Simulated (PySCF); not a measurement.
# Timings for CH8F2Si3: LC-ωPBE and PBE0

CH8F2Si3 (SMILES C[Si](F)([SiH3])[SiH2]F) has 14 atoms, and is taken here as neutral and with spin multiplicity 1. An NMR calculation at the PBE0/pcSseg-1 level (163 basis functions) took 19 s in PySCF, on 1 thread of an Arm Neoverse V2. Every run below took under a minute.

Neighbour distances include: Si–Si 2.35 to 2.36 Å, Si–F 1.60 to 1.61 Å, Si–C 1.93 Å, Si–H 1.46 to 1.47 Å. NMR calculation, run with PySCF 2.14.0 (with in-house routines). Settings: pcSseg-1 (163 functions); density fitting; continuum solvent, methanol. LC-ωPBE took 19 s on 1 thread of an AMD EPYC 9R45 (Zen 5). Result: mean C shielding 185.7 ppm, mean H shielding 28.73 ppm, HOMO–LUMO gap 11.53 eV.

Another geometry was used too. Neighbour distances include: Si–Si 2.31 to 2.33 Å, Si–F 1.62 to 1.64 Å, Si–C 1.91 Å, Si–H 1.46 to 1.47 Å. NMR calculation with field gradients, run with PySCF 2.14.0 (with in-house routines). Settings: pcSseg-1 (163 functions); density fitting. PBE0 took 19 s on 1 thread of an Arm Neoverse V2. Result: mean C shielding 181.9 ppm, mean H shielding 28.66 ppm, HOMO–LUMO gap 6.70 eV.

Each time is the wall time of a single run on a shared host, where other jobs can slow it. Results belong to these settings; their convergence is not shown here.
